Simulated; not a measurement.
# How long does full CI take for BPH5?

BPH5 (SMILES [BH3-]P) has 7 atoms, and is taken here with a charge of −1 and with spin multiplicity 3, which need not be its ground state. A run at the full CI/STO-3G level (19 basis functions) needed 16 s, on 1 thread of an Arm Neoverse V2. Every run below took under a minute.

Neighbour distances: B–P 1.99 Å, P–H 1.38 to 1.39 Å, B–H 1.21 Å. Single points, run with an electronic-structure code. Settings: STO-3G (19 functions); unrestricted. Each run used 1 thread of an Arm Neoverse V2.

| Method | Energy (hartree) | Correlation energy (hartree) | Wall time | Notes |
| --- | --- | --- | --- | --- |
| PBE | −364.38006 | – | 1.8 s |  |
| SVWN5 | −362.95600 | – | 1.2 s |  |
| r²SCAN | −364.56830 | – | 4.5 s |  |
| HF | −363.73579 | – | 0.12 s |  |
| B3LYP | −364.62452 | – | 1.9 s |  |
| HSE06 | −364.43105 | – | 2.3 s |  |
| PBE0 | −364.44105 | – | 2.0 s |  |
| B2PLYP | −364.36944 | – | 2.2 s | 6 frozen orbitals |
| MP2 | −363.80264 | −0.06685 | 0.12 s | 6 frozen orbitals |
| RPA@PBE | −363.89905 | −0.17959 | 2.2 s | 6 frozen orbitals |
| CCSD(T) | −363.83561 | −0.09982 | 0.22 s | 6 frozen orbitals |
| CCSDT | −363.83601 | −0.10023 | 0.74 s | 6 frozen orbitals |
| CCSDT(Q) | −363.83602 | −0.10023 | 1.0 s | 6 frozen orbitals |
| CCSDTQ | −363.83602 | −0.10023 | 37 s | 6 frozen orbitals |
| full CI | −363.83602 | – | 16 s | 6 frozen orbitals |

No ratio to PBE is drawn for the higher levels, because of different settings or searches for a lower state. CCSDTQ lies 0.41 millihartree below CCSD(T).

The full CI run was launched with `dft run job.yaml --threads 1 --pin off --max-ram 2610MiB --events-out events.jsonl --progress --plain --runs-dir runs`.

Each time is the wall time of a single run on a shared host, where other jobs can slow it. The times of the program are those of a development build of December 2026. Unless noted, its times include a search for a lower state from other starts. The results hold for the settings shown, and need not be converged.
